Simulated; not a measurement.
# How long does PBE0 take for CH3F2InS?

CH3F2InS has 8 atoms, and is taken here with a charge of +1 and with spin multiplicity 2. A run at the PBE0/def2-TZVPD level (246 basis functions) took 17 s, on 2 threads of an Arm Neoverse V2.

Neighbour distances: In–S 2.36 Å, In–F 1.94 to 1.96 Å, C–S 1.84 Å, C–H 1.10 Å. Single point, run with an electronic-structure code. Settings: def2-TZVPD (246 functions); unrestricted; core potential. PBE0 took 17 s on 2 threads of an Arm Neoverse V2. Result: energy −827.39329 hartree.

Another geometry was used too. Neighbour distances: In–S 2.41 Å, In–F 1.91 to 1.92 Å, C–S 1.89 Å, C–H 1.10 to 1.13 Å. The geometry need not be a minimum. Single point, run with an electronic-structure code. Settings: def2-SVP (101 functions); unrestricted; core potential. BHLYP-D3(BJ)-ATM took 2.9 s on 4 threads of an Arm Neoverse V1. Result: energy −827.13854 hartree.

The PBE0/def2-TZVPD run was launched with `dft run input.yaml --threads 2 --pin off --max-ram 5220MiB --events-out events.jsonl --progress --plain --runs-dir runs`.

Each time is the wall time of a single run on a host shared with other jobs, which makes it rough. The times of the program are those of a development build of December 2026. Unless noted, its times include a search for a lower state from other starts. The results hold for the settings shown, and need not be converged.
